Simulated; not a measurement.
# The cost of calculations on CH4NSn

CH4NSn (SMILES C[NH+]=[Sn]) has 7 atoms, and is taken here with a charge of +1 and with spin multiplicity 3, which need not be its ground state. A run at the PBE0/def2-TZVPD level (166 basis functions) needed 27 s, on 1 thread of an Intel Xeon at 2.5 GHz (Skylake/Cascade Lake). Every run below took under a minute.

Neighbour distances: Sn–N 1.99 Å, C–N 1.46 Å, N–H 1.02 Å, C–H 1.10 Å. Single point, run with an electronic-structure code. Settings: def2-TZVPD (166 functions); unrestricted; core potential. PBE0 took 27 s on 1 thread of an Intel Xeon at 2.5 GHz (Skylake/Cascade Lake). Result: energy −309.15749 hartree.

Another geometry was used too. Neighbour distances: Sn–N 2.02 Å, C–N 1.50 Å, N–H 1.03 Å, C–H 1.09 to 1.10 Å. Single point, run with an electronic-structure code. Settings: def2-SVP (74 functions); unrestricted; no search from other starts; core potential. r²SCAN-D4 took 3.9 s on 1 thread of an Intel Xeon at 2.5 GHz (Skylake/Cascade Lake). Result: energy −309.17413 hartree.

The PBE0/def2-TZVPD run was launched with `dft run input.yaml --threads 1 --pin off --max-ram 2610MiB --events-out events.jsonl --progress --plain --runs-dir runs`.

Each time is the wall time of a single run on a shared host, where other jobs can slow it. The times of the program are those of a development build of December 2026. Unless noted, its times include a search for a lower state from other starts. Results belong to these settings; their convergence is not shown here.
